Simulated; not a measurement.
# CH5FGeSn at 4 levels of theory: results, times and hardware

CH5FGeSn (SMILES [CH3][GeH2][Sn][F]) has 9 atoms, and is taken here as neutral and with spin multiplicity 1. A run at the CCSD(T)/def2-SVP level (111 basis functions) finished in 19 s, on 2 threads of an Arm Neoverse V1.

Neighbour distances include: Sn–Ge 2.73 Å, Sn–F 1.98 Å, Ge–C 1.98 Å, Ge–H 1.55 to 1.56 Å. Single points, computed with an electronic-structure code. Settings: core potential. Hardware for each run: 2 threads of an Arm Neoverse V1.

| Method | Basis | Energy (hartree) | Correlation energy (hartree) | HOMO–LUMO gap (eV) | Dipole (D) | Wall time | Notes |
| --- | --- | --- | --- | --- | --- | --- | --- |
| PBE0 | def2-TZVPD (232 functions) | −2431.96253 | – | 3.19 | 2.39 | 11 s | also forces |
| MP2 | def2-TZVPP (230 functions) | −2430.03256 | −0.99817 | – | – | 8.1 s | 15 frozen orbitals |
| CCSD(T) | def2-SVP (111 functions) | −2429.29916 | −0.71102 | – | – | 19 s | 15 frozen orbitals |

No ratio to PBE0/def2-TZVPD is drawn for MP2/def2-TZVPP or CCSD(T)/def2-SVP, since the runs differ in settings.

Another geometry was used too. Neighbour distances include: Sn–Ge 2.69 Å, Sn–F 2.04 Å, Ge–C 2.00 Å, Ge–H 1.54 Å. Single point, computed with an electronic-structure code. Settings: def2-SVP (111 functions); no search from other starts; core potential. r²SCAN-D4 took 2.1 s on 2 threads of an Arm Neoverse V1. Result: energy −2431.92011 hartree.

The CCSD(T)/def2-SVP run was launched with `dft run input.yaml --threads 2 --pin off --max-ram 4350MiB --events-out events.jsonl --progress --plain --runs-dir runs`.

Each time is the wall time of a single run on a shared host, where other jobs can slow it. The times of the program are those of a development build of December 2026. Unless noted, its times include a search for a lower state from other starts. The results hold for the settings shown, and need not be converged.
